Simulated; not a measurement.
Timings for C5H4N2S: r²SCAN, CCSD(T) and more

C5H4N2S (SMILES Cc1csc(C#N)n1) has 12 atoms, and is taken here as neutral and with spin multiplicity 1. A run at the CCSD(T)/def2-SVP level (136 basis functions) finished in 35 s, on 2 threads of an Arm Neoverse V2. Every run below took under a minute.

Neighbour distances: C–S 1.71 to 1.75 Å, C–N 1.17 to 1.36 Å, C–C 1.38 to 1.49 Å, C–H 1.09 to 1.10 Å. Single points, run with an electronic-structure code. Hardware for each run: 2 threads of an Arm Neoverse V2.

Method   Basis                       Energy (hartree)  Correlation energy (hartree)  Wall time  Notes
MP2      def2-TZVPP (315 functions)  −699.54245        −1.35291                      13 s       12 frozen orbitals
CCSD(T)  def2-SVP (136 functions)    −698.89809        −1.18972                      35 s       12 frozen orbitals

No ratio is drawn from the two times, since the runs differ in settings.

Another geometry was used too. Neighbour distances: C–S 1.71 to 1.76 Å, C–N 1.15 to 1.35 Å, C–C 1.37 to 1.49 Å, C–H 1.07 to 1.09 Å. Single point, run with an electronic-structure code. Settings: def2-SVP (136 functions); no search from other starts. r²SCAN-D4 took 2.6 s on 2 threads of an Arm Neoverse V2. Result: energy −700.06436 hartree, HOMO–LUMO gap 3.89 eV.

The CCSD(T)/def2-SVP run was launched with:
    dft run input.yaml --threads 2 --pin off --max-ram 5220MiB --events-out events.jsonl --progress --plain --runs-dir runs

Times are wall-clock times, each measured once on a shared host, where other jobs can slow it. The program was a development build of December 2026, and later builds may differ in speed. Unless noted, its times include a search for a lower state from other starts. Results belong to these settings; their convergence is not shown here.
